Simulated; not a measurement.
# How long does r²SCAN take for CH4LiNaSi?

CH4LiNaSi has 8 atoms, and is taken here as neutral and with spin multiplicity 1. A run at the r²SCAN-D4/def2-SVP level (76 basis functions) took 2.6 s, on 1 thread of an Arm Neoverse V2. Every run below took under ten seconds.

Neighbour distances include: Na–Si 3.17 Å, Si–C 1.79 Å, Na–C 2.54 Å, Li–Si 2.57 Å. Single points, computed with an electronic-structure code. Each one ran with 1 thread of an Arm Neoverse V2.
- r²SCAN-D4 (def2-SVP, 76 functions; no search from other starts): 2.6 s; energy −499.50034 hartree
- HF (STO-3G, 32 functions): 0.14 s; energy −492.48150 hartree

No cost ratio is given, since the runs differ in settings.

The r²SCAN-D4/def2-SVP run was launched with `dft run input.yaml --threads 1 --pin off --max-ram 2610MiB --events-out events.jsonl --progress --plain --runs-dir runs`.

Each time is the wall time of a single run on a shared host, where other jobs can slow it. The times of the program are those of a development build of December 2026. Unless noted, its times include a search for a lower state from other starts. Results belong to these settings; their convergence is not shown here.
